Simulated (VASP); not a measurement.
# Timings for Cu4Al8H: PBE, r²SCAN and more

The system is a supercell of composition Cu4Al8H. A run at the r²SCAN level (13 atoms, 3×3×4 k mesh) took 7.1 min in VASP, with 1 MPI rank on an Intel Xeon (Emerald Rapids). Every run below took under ten minutes.

Cell: 13 atoms, edges of 6.050, 6.050 and 4.887 Å, angles of 90°, 13.76 Å³ per atom. Single points with forces and stress, computed with VASP 6.6.1. Settings: a 3×3×4 k mesh; no spin polarisation.

| Method | Basis | Gap (eV) | Pressure (GPa) | Largest force (eV/Å) | Wall time | Hardware | Notes |
| --- | --- | --- | --- | --- | --- | --- | --- |
| LDA | PAW (Al, Cu, H), 520 eV | none | −2.6 | 0.141 | 2.5 min | 1 MPI rank, Intel Xeon | also fields on a grid |
| PBE | PAW (Al, Cu, H), 520 eV | none | 3.5 | 0.010 | 2.2 min | 1 MPI rank, Intel Xeon (Emerald Rapids) |  |
| r²SCAN | PAW (Al, Cu, H), 580 eV | none | −0.3 | 0.136 | 7.1 min | 1 MPI rank, Intel Xeon (Emerald Rapids) |  |

No ratio to PBE is drawn for r²SCAN, since the runs differ in settings. The time of r²SCAN includes a first step with PBE, which took 2.0 min.

Each step of the r²SCAN run was launched with `mpirun -np 1 vasp_std > vasp.out`.

Each time is the wall time of a single run on a host shared with other jobs, which makes it rough. The results hold for the settings shown, and need not be converged.
